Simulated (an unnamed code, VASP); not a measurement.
# Timings for Sr2Pb: PBE, G₀W₀@PBE and more

The system is a crystal of composition Sr2Pb. A run at the G₀W₀@PBE level (3 atoms, 4×4×4 k mesh) needed 6.1 min in the unnamed code, on 2 threads of an AMD EPYC 9R45 (Zen 5).

Cell: 3 atoms, space group Fm-3m, edges of 5.699 Å, angles of 60°, 43.63 Å³ per atom. Single points, run with the unnamed code. Settings: a 4×4×4 k mesh; no spin polarisation.

| Method | Basis | Gap (eV) | Pressure (GPa) | Wall time | Hardware | Notes |
| --- | --- | --- | --- | --- | --- | --- |
| PBE | PAW, 420 eV | 0.29 | 0.4 | 1.1 s | 4 threads, Arm Neoverse N1 | also forces and stress |
| r²SCAN | PAW, 500 eV | 0.71 | 0.0 | 2.5 s | 2 threads, Arm Neoverse V2 | also forces and stress |
| HSE06 | PAW, 420 eV | 0.75 | 0.1 | 34 s | 4 threads, Arm Neoverse V1 | also forces, stress and bands on a path |
| PBE0 | PAW, 420 eV | 1.30 | 0.1 | 61 s | 2 threads, Arm Neoverse V1 | also forces, stress, bands on a path and fields on a grid |
| G₀W₀@HSE06 | PAW, 420 eV | 0.95 | – | 6.9 min | 2 threads, AMD EPYC 9R45 (Zen 5) | 492 empty bands; screening to 140 eV; contour deformation |
| G₀W₀@LDA | PAW, 420 eV | 0.63 | – | 82 s | 2 threads, AMD EPYC 9R45 (Zen 5) | 492 empty bands; screening to 140 eV; contour deformation |
| G₀W₀@PBE | PAW, 420 eV | 0.63 | – | 6.1 min | 2 threads, AMD EPYC 9R45 (Zen 5) | 904 empty bands; screening to 210 eV; contour deformation |

No ratio to PBE is drawn for the higher levels, since the runs differ in hardware and settings. The gap is 0.46 eV wider with HSE06 than with PBE. The 0.95 eV of G₀W₀@HSE06 is a quasiparticle gap; its starting point has 0.75 eV.

The cell is the same as above. Single points, run with VASP 6.6.1. Settings: a 4×4×4 k mesh; no spin polarisation.

| Method | Basis | Gap (eV) | Pressure (GPa) | Notes |
| --- | --- | --- | --- | --- |
| PBE | PAW (Pb_d, Sr_sv), 500 eV | – | 0.4 |  |
| r²SCAN | PAW (Pb_d, Sr_sv), 520 eV | 0.71 | 0.0 | also fields on a grid |
| PBE0 | PAW (Pb_d, Sr_sv), 400 eV | 1.34 | 0.0 |  |

The starting cell is the same as above. Relaxation of cell and atoms, computed with the unnamed code. Further output: fields on a grid. Settings: plane waves to 420 eV with PAW; a 4×4×4 k mesh; no spin polarisation. HSE06 took 67 s on 2 threads of an Arm Neoverse V1. Result: relaxed volume 43.80 Å³/atom, gap 0.74 eV.

Starting cell: 3 atoms, space group Fm-3m, edges of 5.733 Å, angles of 60°, 44.42 Å³ per atom. Relaxations of cell and atoms, computed with the unnamed code. Further output: fields on a grid. Settings: a 6×6×6 k mesh; no spin polarisation. Hardware for each run: 2 threads of an Arm Neoverse V1.

| Method | Basis | Relaxed volume (Å³/atom) | Gap (eV) | Wall time |
| --- | --- | --- | --- | --- |
| LDA | PAW, 420 eV | 40.58 | 0.35 | 6.3 s |
| r²SCAN | PAW, 500 eV | 43.63 | 0.72 | 15 s |

No cost ratio is given, since the runs differ in settings.

The G₀W₀@PBE run was launched with `dft run input.yaml --threads 2 --pin off --max-ram 3686MiB --backend cpu --events-out ev --progress --plain --runs-dir out`.

Times are wall-clock times, each measured once on a shared host, where other jobs can slow it. The unnamed code was a development build of December 2026, and later builds may differ in speed. Gaps are read on the k mesh, which can miss the band edges. The results hold for the settings shown, and need not be converged.
